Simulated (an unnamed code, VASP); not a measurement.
What r²SCAN cost for Rb2PtP2

The system is a crystal of composition Rb2PtP2. A relaxation of cell and atoms at the r²SCAN+rVV10 level (10 atoms, 4×4×4 k mesh) finished in 39 s in the unnamed code, on 4 threads of an Arm Neoverse V2.

Starting cell: 10 atoms, space group P4/mbm, edges of 6.181, 6.181 and 5.664 Å, angles of 90°, 21.64 Å³ per atom. Relaxation of cell and atoms, computed with the unnamed code. Settings: plane waves to 500 eV with PAW; a 4×4×4 k mesh; no spin polarisation. r²SCAN+rVV10 took 39 s on 4 threads of an Arm Neoverse V2. Result: relaxed volume 21.95 Å³/atom, no gap.

The cell is the same as at the start above. Single point with forces and stress, computed with VASP 6.6.1. Settings: plane waves to 500 eV with PAW (P, Pt, Rb_sv); a 4×4×6 k mesh; no spin polarisation; PBEsol. Result: no gap, pressure 0.1 GPa, largest force 0.008 eV/Å.

The r²SCAN+rVV10 run was launched with:
    dft run input.yaml --threads 4 --pin off --max-ram 4608MiB --backend cpu --events-out ev --progress --plain --runs-dir out

Times are wall-clock times, each measured once on a host shared with other jobs, which makes it rough. The times of the unnamed code are those of a development build of December 2026. Results belong to these settings; their convergence is not shown here.
